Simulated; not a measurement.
# How long does r²SCAN take for InBGeSiH4?

InBGeSiH4 has 8 atoms, and is taken here as neutral and with spin multiplicity 1. A run at the r²SCAN-D4/def2-SVP level (110 basis functions) took 1.2 s, on 2 threads of an Intel Xeon 6975P-C (Granite Rapids). Every run below took under ten seconds.

Neighbour distances include: In–Si 2.79 Å, B–Ge 2.07 Å, B–Si 1.98 Å, Si–H 1.53 Å. No bond of normal length joins InBGeSiH3 and H, which come within 2.02 Å. Single points, computed with an electronic-structure code. Hardware for each run: 2 threads of an Intel Xeon 6975P-C (Granite Rapids).
- r²SCAN-D4 (def2-SVP, 110 functions; no search from other starts; core potential): 1.2 s; energy −2583.45075 hartree, HOMO–LUMO gap 0.97 eV
- HF (STO-3G, 63 functions): 0.72 s; energy −8046.71906 hartree

No cost ratio is given, since the runs differ in settings.

The r²SCAN-D4/def2-SVP run was launched with `dft run input.yaml --threads 2 --pin off --max-ram 4350MiB --events-out events.jsonl --progress --plain --runs-dir runs`.

Each time is the wall time of a single run on a host shared with other jobs, which makes it rough. The program was a development build of December 2026, and later builds may differ in speed. Unless noted, its times include a search for a lower state from other starts. Results belong to these settings; their convergence is not shown here.
